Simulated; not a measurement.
# Timings for C2H3: PBE0 and CCSD(T)

C2H3 (SMILES [CH-]=C) has 5 atoms, and is taken here with a charge of −1 and with spin multiplicity 3, which need not be its ground state. A run at the CCSD(T)/def2-TZVPPD level (125 basis functions) needed 28 s, on 1 thread of an Intel Xeon Platinum 8375C (Ice Lake). Every run below took under a minute.

Neighbour distances: C–C 1.30 Å, C–H 1.07 to 1.10 Å. Single points, run with an electronic-structure code. Settings: unrestricted. Hardware for each run: 1 thread of an Intel Xeon Platinum 8375C (Ice Lake).
- PBE0 (def2-TZVPD, 101 functions; also forces): 8.4 s; energy −77.77127 hartree
- CCSD(T) (def2-TZVPPD, 125 functions; 2 frozen orbitals): 28 s; energy −77.68983 hartree, correlation energy −0.34523 hartree

No ratio is drawn from the two times, since the runs differ in settings. The highest filled level lies above zero in at least one run, where the extra charge is then held only by the finite basis. ⟨S²⟩ of the unrestricted determinant reaches 2.17, against 2.00 for a pure spin state. The T1 diagnostic reaches 0.061, so coupled cluster is less dependable here than usual.

The CCSD(T)/def2-TZVPPD run was launched with `dft run input.yaml --threads 1 --pin off --max-ram 2610MiB --events-out events.jsonl --progress --plain --runs-dir runs`.

Each time is the wall time of a single run on a host shared with other jobs, which makes it rough. The times of the program are those of a development build of December 2026. Unless noted, its times include a search for a lower state from other starts. The results hold for the settings shown, and need not be converged.
